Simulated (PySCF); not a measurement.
# Timings for C10H10BClO2Si: PBE, B3LYP and more

C10H10BClO2Si (SMILES C#Cc1ccc2c(c1Cl)[Si](C)(C)OB2O) has 25 atoms, and is taken here as neutral and with spin multiplicity 1. An NMR calculation at the B3LYP/pcSseg-1 level (319 basis functions) needed 5.0 min in PySCF, on 1 thread of an Intel Xeon Platinum 8259CL (Cascade Lake). Every run below took under ten minutes.

Neighbour distances include: C–Cl 1.73 Å, Si–O 1.66 Å, Si–C 1.89 to 1.90 Å, B–O 1.34 to 1.37 Å. NMR calculations, run with PySCF 2.14.0 (with in-house routines). Settings: pcSseg-1 (319 functions); density fitting. Hardware for each run: 1 thread of an Intel Xeon Platinum 8259CL (Cascade Lake).

| Method | Mean C shielding (ppm) | Mean H shielding (ppm) | HOMO–LUMO gap (eV) | Wall time |
| --- | --- | --- | --- | --- |
| PBE | 79.6 | 29.05 | 3.64 | 5.2 min |
| B3LYP | 77.2 | 29.25 | 5.04 | 5.0 min |
| PBE0 | 82.5 | 29.07 | 5.40 | 2.4 min |

No ratio to PBE is drawn for B3LYP or PBE0, because of possibly different loads on the hosts. A busy host probably lengthened the runs of PBE and B3LYP.

Each time is the wall time of a single run on a shared host, where other jobs can slow it. Results belong to these settings; their convergence is not shown here.
